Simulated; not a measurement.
What PBE and CCSD(T) cost for CH7NSiZn

CH7NSiZn (SMILES N[CH]([SiH3])[ZnH]) has 11 atoms, and is taken here as neutral and with spin multiplicity 1. A run at the CCSD(T)/def2-TZVPP level (266 basis functions) needed 3.5 min, on 4 threads of an Arm Neoverse V1. Every run below took under five minutes.

Neighbour distances include: Zn–C 1.98 Å, Si–C 1.87 Å, C–N 1.48 Å, Zn–H 1.55 Å. Single points, run with an electronic-structure code. Each one ran with 4 threads of an Arm Neoverse V1.

Method     Basis                       Energy (hartree)  Correlation energy (hartree)  HOMO–LUMO gap (eV)  Dipole (D)  Wall time  Notes
PBE-D4     def2-TZVPP (266 functions)  −2165.42494       –                             3.41                1.29        3.0 s      also forces
r²SCAN-D4  def2-TZVPP (266 functions)  −2165.86626       –                             3.93                1.31        6.5 s      also forces
B3LYP-D4   def2-TZVPP (266 functions)  −2166.05739       –                             4.84                1.27        6.5 s      also forces
PBE0-D4    def2-TZVPP (266 functions)  −2165.48119       –                             5.28                –           4.0 s
ωB97X-V    def2-TZVPP (266 functions)  −2165.71944       –                             9.27                –           10 s
B2PLYP     def2-TZVPP (266 functions)  −2165.47445       –                             –                   –           7.0 s      16 frozen orbitals
MP2        def2-QZVPP (494 functions)  −2164.29062       −1.11221                      –                   –           27 s       16 frozen orbitals
CCSD(T)    def2-TZVPP (266 functions)  −2164.19387       −1.07056                      –                   –           3.5 min    16 frozen orbitals

At the same numerical settings on the same kind of machine, r²SCAN-D4/def2-TZVPP took about 2.2 times as long as PBE-D4/def2-TZVPP, and B3LYP-D4/def2-TZVPP about 2.2 times. No ratio to PBE-D4/def2-TZVPP is drawn for the other higher levels, since the runs differ in settings.

The CCSD(T)/def2-TZVPP run was launched with:
    dft run in.yaml --threads 4 --pin off --events-out ev --progress --plain --max-ram 10444MiB

Each time is the wall time of a single run on a shared host, where other jobs can slow it. The times of the program are those of a development build of December 2026. Unless noted, its times include a search for a lower state from other starts. Results belong to these settings; their convergence is not shown here.
